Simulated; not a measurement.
# Zn8Al15CO32 at 2 levels of theory: results, times and hardware

The system is a supercell of composition Zn8Al15CO32 with a charge of +1 per cell. A run at the HSE06 level (56 atoms, 1×1×1 shifted k mesh) finished in 96 s, on 7 threads of an Arm Neoverse V2.

Cell: 56 atoms, edges of 8.091 Å, angles of 90°, 9.46 Å³ per atom. Single points with forces, populations and analysis of states, run with an electronic-structure code. Settings: a 1×1×1 shifted k mesh; no spin polarisation; symmetry off. Each run used 7 threads of an Arm Neoverse V2.

| Method | Basis | Gap (eV) | Largest force (eV/Å) | Wall time |
| --- | --- | --- | --- | --- |
| r²SCAN | PAW, 500 eV | 3.84 | 0.277 | 18 s |
| HSE06 | PAW, 420 eV | 5.21 | 0.768 | 96 s |

No cost ratio is given, since the runs differ in settings.

The HSE06 run was launched with `dft run in.yaml --threads 7 --pin off --max-ram 13300MiB --runs-dir r --events-out ev --progress --plain`.

Times are wall-clock times, each measured once on a shared host, where other jobs can slow it. The program was a development build of December 2026, and later builds may differ in speed. Gaps lie between the cell's highest filled and lowest empty level on the k mesh. The 1×1×1 mesh is coarse, and a denser one would cost more. The results hold for the settings shown, and need not be converged.
